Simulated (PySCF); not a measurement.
# How long does PBE0 take for C4H14N2Si?

C4H14N2Si (SMILES CC(C)N(C)N[SiH3]) has 21 atoms, and is taken here as neutral and with spin multiplicity 1. An NMR calculation at the PBE0/pcSseg-1 level (196 basis functions) needed 50 s in PySCF, on 1 thread of an Arm Neoverse N1. Every run below took under five minutes.

Neighbour distances include: Si–N 1.74 Å, N–N 1.39 Å, C–N 1.44 to 1.47 Å, C–C 1.52 to 1.53 Å. NMR calculations, run with PySCF 2.14.0 (with in-house routines). Settings: pcSseg-1 (196 functions); density fitting. Hardware for each run: 1 thread of an Arm Neoverse N1.
- PBE0 (continuum solvent, water; also field gradients): 50 s; mean C shielding 151.3 ppm, mean H shielding 29.05 ppm, HOMO–LUMO gap 7.14 eV
- ωB97X-D: 60 s; mean C shielding 150.6 ppm, mean H shielding 29.25 ppm, HOMO–LUMO gap 10.81 eV

No cost ratio is given, since the runs differ in settings.

Times are wall-clock times, each measured once on a shared host, where other jobs can slow it. Results belong to these settings; their convergence is not shown here.
